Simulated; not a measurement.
# The cost of calculations on BGeH5O2

BGeH5O2 (SMILES B[O][GeH2][OH]) has 9 atoms, and is taken here as neutral and with spin multiplicity 1. A run at the r²SCAN-D4/def2-SVP level (99 basis functions) finished in 1.5 s, on 2 threads of an Intel Xeon Platinum 8488C (Sapphire Rapids). Every run below took under ten seconds.

Neighbour distances include: Ge–O 1.72 to 1.75 Å, B–O 1.32 Å, Ge–H 1.50 Å, O–H 0.96 Å. Single points, computed with an electronic-structure code. Each run used 2 threads of an Intel Xeon Platinum 8488C (Sapphire Rapids).
- r²SCAN-D4 (def2-SVP, 99 functions; no search from other starts): 1.5 s; energy −2254.86701 hartree, HOMO–LUMO gap 6.03 eV
- HF (STO-3G, 38 functions): 0.22 s; energy −2226.80141 hartree

No ratio is drawn from the two times, since the runs differ in settings.

The r²SCAN-D4/def2-SVP run was launched with `dft run input.yaml --threads 2 --pin off --max-ram 4350MiB --events-out events.jsonl --progress --plain --runs-dir runs`.

Times are wall-clock times, each measured once on a shared host, where other jobs can slow it. The program was a development build of December 2026, and later builds may differ in speed. Unless noted, its times include a search for a lower state from other starts. Results belong to these settings; their convergence is not shown here.
